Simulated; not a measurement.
What r²SCANh and PBE-QIDH cost for CH3F2OSb

CH3F2OSb has 8 atoms, and is taken here with a charge of −1 and with spin multiplicity 2. A run at the PBE-QIDH/def2-mTZVPP level (142 basis functions) finished in 2.5 s, on 4 threads of an AMD EPYC 9R45 (Zen 5).

Neighbour distances: Sb–F 1.90 Å, Sb–O 1.92 Å, C–O 1.42 Å, C–H 1.09 Å. Single point, computed with an electronic-structure code. Settings: def2-mTZVPP (142 functions); unrestricted; density fitting; core potential. PBE-QIDH (8 frozen orbitals) took 2.5 s on 4 threads of an AMD EPYC 9R45 (Zen 5). Result: energy −554.58661 hartree.

Another geometry was used too. Neighbour distances: Sb–F 1.91 to 1.93 Å, Sb–O 1.94 Å, C–O 1.37 Å, C–H 1.08 to 1.14 Å. The geometry need not be a minimum. Single point with forces, computed with an electronic-structure code. Settings: STO-3G (50 functions); unrestricted. r²SCANh-D3(BJ) took 3.4 s on 4 threads of an AMD EPYC 9R45 (Zen 5). Result: energy −6563.71242 hartree.

The PBE-QIDH/def2-mTZVPP run was launched with:
    dft run in.yaml --threads 4 --pin off --events-out ev --progress --plain --max-ram 10444MiB

Times are wall-clock times, each measured once on a host shared with other jobs, which makes it rough. The program was a development build of December 2026, and later builds may differ in speed. Unless noted, its times include a search for a lower state from other starts. Results belong to these settings; their convergence is not shown here.
